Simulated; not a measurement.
Hf31HO64: results and run times by method

The system is a supercell of composition Hf31HO64. A run at the HSE06 level (96 atoms, 1×1×1 shifted k mesh) needed 1.7 min, on one NVIDIA GB200 GPU and 8 threads of an Arm Neoverse V2. Every run below took under five minutes.

Cell: 96 atoms, edges of 10.323, 10.425 and 10.705 Å, angles of 90°, 99.7° and 90°, 11.83 Å³ per atom. Single points with forces, run with an electronic-structure code. Settings: a 1×1×1 k mesh; spin-polarised; total moment held. Each one ran with one NVIDIA H100 GPU and 4 threads of an AMD EPYC 7R13 (Zen 3).

Method  Basis                         Gap (eV)  Largest force (eV/Å)  Net moment (μB)  Wall time  Notes
PBE     PAW (an earlier set), 420 eV  0.11      0.017                 1.00             6.4 s      started from an earlier run
r²SCAN  PAW (an earlier set), 500 eV  0.13      0.466                 1.00             12 s

No ratio is drawn from the two times, since the runs differ in settings.

Another structure of this composition: 96 atoms, edges of 10.457, 10.035 and 10.083 Å, angles of 90°, 11.02 Å³ per atom. Single point with forces, populations and analysis of states, run with an electronic-structure code. Settings: plane waves to 420 eV with PAW; a 1×1×1 shifted k mesh; spin-polarised; symmetry off; total moment held. HSE06 took 1.7 min on one NVIDIA GB200 GPU and 8 threads of an Arm Neoverse V2. Result: gap 0.72 eV, largest force 1.205 eV/Å, net moment 1.00 μB.

The forces show that the atoms are well away from equilibrium.

The HSE06 run was launched with:
    dft run in.yaml --threads 8 --pin off --max-ram 118750MiB --runs-dir r --events-out ev --progress --plain --backend cuda --devices 0, --max-vram 170GiB

Times are wall-clock times, each measured once on a shared host, where other jobs can slow it. Other jobs may have used the GPU too. The program was a development build of December 2026, and later builds may differ in speed. With spin, its times can include a search for a lower state. Gaps lie between the cell's highest filled and lowest empty level on the k mesh. Some runs may not have reached the lowest state. Results belong to these settings; their convergence is not shown here.
